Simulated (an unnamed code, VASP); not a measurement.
# Mo10 at 2 levels of theory: results, times and hardware

The system is an interface cell of composition Mo10. A relaxation of the atoms and part of the cell at the r²SCAN level (10 atoms, 9×9×5 k mesh) took 2.6 min in the unnamed code, on 4 threads of an Intel Xeon 6975P-C (Granite Rapids).

Starting cell: 10 atoms, edges of 4.456, 4.456 and 11.397 Å, angles of 90°, 90° and 120°. Relaxation of the atoms and part of the cell, computed with the unnamed code. Further output: fields on a grid. Settings: plane waves to 500 eV with PAW (an earlier set); a 9×9×5 k mesh; no spin polarisation. r²SCAN took 2.6 min on 4 threads of an Intel Xeon 6975P-C (Granite Rapids). Result: no gap.

Another structure of this composition: 10 atoms, edges of 2.737, 4.470 and 13.071 Å, angles of 90°. Single point with forces and stress, computed with VASP 6.6.1. Settings: plane waves to 400 eV with PAW (Mo_sv); a 14×8×5 k mesh; no spin polarisation; PBE. Result: no gap, largest force 0.012 eV/Å.

The r²SCAN run was launched with `dft run input.yaml --threads 4 --pin off --max-ram 10240MiB --backend cpu --events-out ev --progress --plain --runs-dir out`.

Times are wall-clock times, each measured once on a shared host, where other jobs can slow it. The times of the unnamed code are those of a development build of December 2026. The results hold for the settings shown, and need not be converged.
